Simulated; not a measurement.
# What PBEsol and HSE06 cost for In11Ga5Sb5As11

The system is an interface cell of composition In11Ga5Sb5As11. A run at the HSE06 level (32 atoms, 4×3×1 k mesh) finished in 75 s, on one NVIDIA GB300 GPU and 8 threads of an Arm Neoverse V2.

Cell: 32 atoms, edges of 4.323, 6.113 and 34.415 Å, angles of 90°. Single point with forces, populations and analysis of states, computed with an electronic-structure code. Settings: plane waves to 420 eV with PAW; a 4×3×1 k mesh; no spin polarisation. HSE06 took 75 s on one NVIDIA GB300 GPU and 8 threads of an Arm Neoverse V2. Result: gap 0.19 eV, largest force 0.091 eV/Å.

Another structure of this composition, at the start: 32 atoms, edges of 4.323, 6.113 and 34.405 Å, angles of 90°. Relaxation of the atoms and part of the cell, computed with an electronic-structure code. Further output: populations. Settings: plane waves to 420 eV with PAW; a 6×4×1 k mesh; no spin polarisation. PBEsol took 25 s on one NVIDIA GB300 GPU and 8 threads of an Arm Neoverse V2. Result: gap 0.13 eV.

The HSE06 run was launched with `dft run in.yaml --threads 8 --pin off --max-ram 118750MiB --runs-dir r --events-out ev --progress --plain --backend cuda --devices 0,`.

Times are wall-clock times, each measured once on a shared host, where other jobs can slow it. Other jobs may have used the GPU too. The times of the program are those of a development build of December 2026. Gaps lie between the cell's highest filled and lowest empty level on the k mesh. The results hold for the settings shown, and need not be converged.
